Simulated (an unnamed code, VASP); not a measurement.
# What HSE06 cost for Si32C32N

The system is a supercell of composition Si32C32N with a charge of +1 per cell. A relaxation of the atoms at the HSE06 level (65 atoms, 1×1×1 shifted k mesh) took 6.5 min in the unnamed code, on 7 threads of an Arm Neoverse V2.

Starting cell: 65 atoms, edges of 8.714 Å, angles of 90°, 10.18 Å³ per atom. Relaxation of the atoms, computed with the unnamed code. Further output: populations and analysis of states. Settings: plane waves to 420 eV with PAW; a 1×1×1 shifted k mesh; no spin polarisation; symmetry off. HSE06 took 6.5 min on 7 threads of an Arm Neoverse V2. Result: gap 1.55 eV.

The cell is the same as at the start above. Single point with forces and stress, computed with VASP 6.6.1. Settings: plane waves to 520 eV with PAW (C, N, Si); a 1×1×1 shifted k mesh; no spin polarisation; symmetry off; PBEsol. Result: largest force 0.310 eV/Å.

A busy host probably lengthened the run of PBEsol.

Each time is the wall time of a single run on a shared host, where other jobs can slow it. The unnamed code was a development build of December 2026, and later builds may differ in speed. Gaps lie between the cell's highest filled and lowest empty level on the k mesh. The 1×1×1 mesh is coarse, and a denser one would cost more. Results belong to these settings; their convergence is not shown here.
